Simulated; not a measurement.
# The cost of calculations on Si2HOClF

Si2HOClF (SMILES F[Si](Cl)O[SiH]) has 6 atoms, and is taken here as neutral and with spin multiplicity 2. A run at the r²SCAN-D4/def2-SVP level (87 basis functions) finished in 1.8 s, on 2 threads of an Intel Xeon 6975P-C (Granite Rapids). Every run below took under ten seconds.

Neighbour distances: Si–Cl 2.02 Å, Si–F 1.63 Å, Si–O 1.61 to 1.63 Å, Si–H 1.48 Å. Single points, run with an electronic-structure code. Settings: unrestricted. Each run used 2 threads of an Intel Xeon 6975P-C (Granite Rapids).

| Method | Basis | Energy (hartree) | Wall time | Notes |
| --- | --- | --- | --- | --- |
| r²SCAN-D4 | def2-SVP (87 functions) | −1214.31352 | 1.8 s | no search from other starts |
| HF | STO-3G (38 functions) | −1198.28451 | 0.28 s |  |

No cost ratio is given, since the runs differ in settings.

The r²SCAN-D4/def2-SVP run was launched with `dft run input.yaml --threads 2 --pin off --max-ram 4350MiB --events-out events.jsonl --progress --plain --runs-dir runs`.

Times are wall-clock times, each measured once on a host shared with other jobs, which makes it rough. The times of the program are those of a development build of December 2026. Unless noted, its times include a search for a lower state from other starts. Results belong to these settings; their convergence is not shown here.
